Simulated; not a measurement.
# CdGe62: results and run times by method

The system is a supercell of composition CdGe62. A run at the r²SCAN level (63 atoms, 2×2×2 shifted k mesh) needed 2.5 min, on 8 threads of an AMD EPYC 7R43 (Zen 3). Every run below took under ten minutes.

Starting cell: 63 atoms, edges of 11.351 Å, angles of 90°, 23.22 Å³ per atom. Relaxation of the atoms, run with an electronic-structure code. Further output: field gradients. Settings: plane waves to 420 eV with PAW; a 2×2×2 shifted k mesh; no spin polarisation. PBEsol took 8.5 min on 8 threads of an AMD EPYC 7R43 (Zen 3). Result: no gap.

Cell: 63 atoms, edges of 11.351 Å, angles of 90°, 23.22 Å³ per atom. Its atoms' positions may differ from those above. Single point with forces and field gradients, computed with an electronic-structure code. Settings: plane waves to 500 eV with PAW; a 2×2×2 shifted k mesh; no spin polarisation. r²SCAN took 2.5 min on 8 threads of an AMD EPYC 7R43 (Zen 3). Result: no gap, largest force 0.220 eV/Å.

The r²SCAN run was launched with `dft run input.yaml --threads 8 --pin off --max-ram 24576MiB --backend cpu --events-out ev --progress --plain --runs-dir out`.

Each time is the wall time of a single run on a shared host, where other jobs can slow it. The program was a development build of December 2026, and later builds may differ in speed. The results hold for the settings shown, and need not be converged.
